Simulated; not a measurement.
The cost of calculations on WH3Cl2F

WH3Cl2F has 7 atoms, and is taken here as neutral and with spin multiplicity 1. A geometry optimisation at the B3LYP-D4/def2-SVP level (97 basis functions) finished in 68 s, on 2 threads of an Arm Neoverse V1. Every run below took under five minutes.

Neighbour distances at the start: W–Cl 2.23 to 2.25 Å, W–H 1.68 Å, F–H 0.93 Å. No bond of normal length joins WH2Cl2 and HF, which come within 2.13 Å. Geometry optimisation, computed with an electronic-structure code. Settings: def2-SVP (97 functions); core potential. B3LYP-D4 took 68 s on 2 threads of an Arm Neoverse V1. Result: energy −1088.84835 hartree, dipole 1.02 D.

Neighbour distances at the start: W–Cl 2.24 Å, W–H 1.67 Å, F–H 0.93 Å. No bond of normal length joins WH2Cl2 and HF, which come within 2.92 Å. Geometry optimisation, run with an electronic-structure code. Settings: def2-SVP (97 functions); core potential. r²SCAN-D4 took 45 s on 2 threads of an Arm Neoverse V1. Result: energy −1088.72061 hartree, dipole 4.09 D.

The B3LYP-D4 run was launched with:
    dft run input.yaml --threads 2 --pin off --max-ram 3072MiB --backend cpu --events-out ev --progress --plain --runs-dir out

Each time is the wall time of a single run on a host shared with other jobs, which makes it rough. The times of the program are those of a development build of December 2026. Unless noted, its times include a search for a lower state from other starts. Results belong to these settings; their convergence is not shown here.
